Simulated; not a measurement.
# How long does r²SCAN take for AgIn5Te8?

The system is a crystal of composition AgIn5Te8. A run at the r²SCAN level (14 atoms, 5×5×3 k mesh) needed 4.4 min, on 1 thread of an Arm Neoverse V1.

Cell: 14 atoms, space group P-42m, edges of 6.288, 6.288 and 12.775 Å, angles of 90°, 36.08 Å³ per atom. Single points with forces, stress, populations and field gradients, run with an electronic-structure code. Settings: a 5×5×3 k mesh; no spin polarisation. Hardware for each run: 1 thread of an Arm Neoverse V1.
- PBE (plane waves to 420 eV with PAW): 2.6 min; gap 0.38 eV, pressure 1.1 GPa, largest force 0.202 eV/Å
- r²SCAN (plane waves to 500 eV with PAW): 4.4 min; gap 0.71 eV, pressure −0.1 GPa, largest force 0.017 eV/Å

No cost ratio is given, since the runs differ in settings.

The r²SCAN run was launched with `dft run input.yaml --threads 1 --pin off --max-ram 2560MiB --backend cpu --events-out ev --progress --plain --runs-dir out`.

Each time is the wall time of a single run on a shared host, where other jobs can slow it. The times of the program are those of a development build of December 2026. Gaps are read on the k mesh, which can miss the band edges. The results hold for the settings shown, and need not be converged.
